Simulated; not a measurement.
The cost of calculations on SiN2H6Cl

SiN2H6Cl (SMILES [NH3+][Si-]([NH3+])Cl) has 10 atoms, and is taken here with a charge of +1 and with spin multiplicity 1. A run at the CCSD(T)/def2-SVP level (94 basis functions) took 5.7 s, on 1 thread of an Intel Xeon 6975P-C (Granite Rapids). Every run below took under a minute.

Neighbour distances: Si–Cl 2.11 Å, Si–N 2.07 Å, N–H 1.03 Å. Single points, computed with an electronic-structure code. Each run used 1 thread of an Intel Xeon 6975P-C (Granite Rapids).

Method   Basis                       Energy (hartree)  Correlation energy (hartree)  HOMO–LUMO gap (eV)  Wall time  Notes
PBE0     def2-TZVPD (217 functions)  −862.31228        –                             6.31                9.9 s      also forces
MP2      def2-TZVPP (230 functions)  −861.49361        −0.74372                      –                   7.2 s      12 frozen orbitals
CCSD(T)  def2-SVP (94 functions)     −861.00269        −0.64569                      –                   5.7 s      12 frozen orbitals

No ratio to PBE0/def2-TZVPD is drawn for MP2/def2-TZVPP or CCSD(T)/def2-SVP, since the runs differ in settings.

Another geometry was used too. Neighbour distances: Si–Cl 2.04 Å, Si–N 2.08 Å, N–H 1.02 Å. Single point, computed with an electronic-structure code. Settings: def2-SVP (94 functions); no search from other starts. r²SCAN-D4 took 1.2 s on 1 thread of an Intel Xeon 6975P-C (Granite Rapids). Result: energy −862.20077 hartree, HOMO–LUMO gap 4.86 eV.

The CCSD(T)/def2-SVP run was launched with:
    dft run input.yaml --threads 1 --pin off --max-ram 2610MiB --events-out events.jsonl --progress --plain --runs-dir runs

Times are wall-clock times, each measured once on a host shared with other jobs, which makes it rough. The times of the program are those of a development build of December 2026. Unless noted, its times include a search for a lower state from other starts. The results hold for the settings shown, and need not be converged.
